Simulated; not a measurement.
# TiNbC2: results and run times by method

The system is a crystal of composition TiNbC2. A relaxation of cell and atoms at the HSE06 level (4 atoms, 6×6×6 k mesh) took 3.1 min, on one NVIDIA H100 GPU and 2 threads of an AMD EPYC 7R13 (Zen 3).

Starting cell: 4 atoms, space group R-3m, edges of 5.408 Å, angles of 33.6°, 10.81 Å³ per atom. Relaxations of cell and atoms, run with an electronic-structure code. Settings: no spin polarisation.

| Method | Basis | k mesh | Relaxed volume (Å³/atom) | Gap (eV) | Wall time | Hardware | Notes |
| --- | --- | --- | --- | --- | --- | --- | --- |
| PBE | PAW, 420 eV | 10×10×10 | 10.74 | none | 14 s | 2 threads, Arm Neoverse V2 |  |
| RPBE | PAW, 420 eV | 10×10×10 | 10.90 | none | 15 s | 2 threads, Arm Neoverse V2 |  |
| r²SCAN | PAW, 500 eV | 10×10×10 | 10.71 | none | 35 s | 2 threads, Arm Neoverse V2 |  |
| HSE06 | PAW, 420 eV | 6×6×6 | 10.52 | none | 3.1 min | 1 × NVIDIA H100 + 2 threads, AMD EPYC 7R13 (Zen 3) |  |
| PBE0 | PAW, 420 eV | 6×6×6 | 10.51 | none | 3.0 min | 1 × NVIDIA H100 + 2 threads, AMD EPYC 7R13 (Zen 3) | also fields on a grid |

No ratio to PBE is drawn for r²SCAN, HSE06 or PBE0, since the runs differ in hardware or settings.

The r²SCAN run was launched with `dft run input.yaml --threads 2 --pin off --max-ram 5632MiB --backend cpu --events-out ev --progress --plain --runs-dir out`.

Times are wall-clock times, each measured once on a shared host, where other jobs can slow it. Other jobs may have used the GPU too. The program was a development build of December 2026, and later builds may differ in speed. Results belong to these settings; their convergence is not shown here.
